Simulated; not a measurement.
# The cost of calculations on C4H9BN2S

C4H9BN2S (SMILES N.NBc1cccs1) has 17 atoms, and is taken here as neutral and with spin multiplicity 1. A run at the r²SCAN-D4/def2-SVP level (161 basis functions) needed 2.3 s, on 4 threads of an Arm Neoverse V1. Every run below took under ten seconds.

Neighbour distances include: C–S 1.72 to 1.75 Å, C–C 1.36 to 1.41 Å, B–N 1.40 Å, B–C 1.57 Å. No bond of normal length joins C4H6BNS and NH3, which come within 2.14 Å. Single points, computed with an electronic-structure code. Each run used 4 threads of an Arm Neoverse V1.

| Method | Basis | Energy (hartree) | Wall time | Notes |
| --- | --- | --- | --- | --- |
| r²SCAN-D4 | def2-SVP (161 functions) | −689.89186 | 2.3 s | no search from other starts |
| HF | STO-3G (53 functions) | −679.89633 | 0.24 s |  |

No ratio is drawn from the two times, since the runs differ in settings.

The r²SCAN-D4/def2-SVP run was launched with `dft run input.yaml --threads 4 --pin off --max-ram 7830MiB --events-out events.jsonl --progress --plain --runs-dir runs`.

Times are wall-clock times, each measured once on a shared host, where other jobs can slow it. The times of the program are those of a development build of December 2026. Unless noted, its times include a search for a lower state from other starts. Results belong to these settings; their convergence is not shown here.
